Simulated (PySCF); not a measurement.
# C4H5N2: results and run times by method

C4H5N2 (SMILES Cn1[c]cnc1) has 11 atoms, and is taken here as neutral and with spin multiplicity 2. A run at the PBE0-D3(BJ)/def2-TZVP level (216 basis functions) finished in 16 s in PySCF, on 1 thread of an Intel Xeon Platinum 8581C (Emerald Rapids). Every run below took under a minute.

Neighbour distances: C–N 1.31 to 1.44 Å, C–C 1.37 Å, C–H 1.09 to 1.10 Å. Single points, run with PySCF 2.14.0 (with in-house routines). Settings: def2-TZVP (216 functions); unrestricted; density fitting. Each one ran with 1 thread of an Intel Xeon Platinum 8581C (Emerald Rapids).
- HF: 7.2 s; energy −263.28320 hartree, dipole 3.68 D
- M06-2X: 36 s; energy −264.81603 hartree, dipole 3.70 D
- PBE0-D3(BJ): 16 s; energy −264.62612 hartree, dipole 3.59 D

At the same numerical settings on the same kind of machine, PBE0-D3(BJ) took about 2.2 times as long as HF. No ratio to HF is drawn for M06-2X, since the runs differ in settings. ⟨S²⟩ of the unrestricted determinant reaches 0.93, against 0.75 for a pure spin state.

Times are wall-clock times, each measured once on a shared host, where other jobs can slow it. The results hold for the settings shown, and need not be converged.
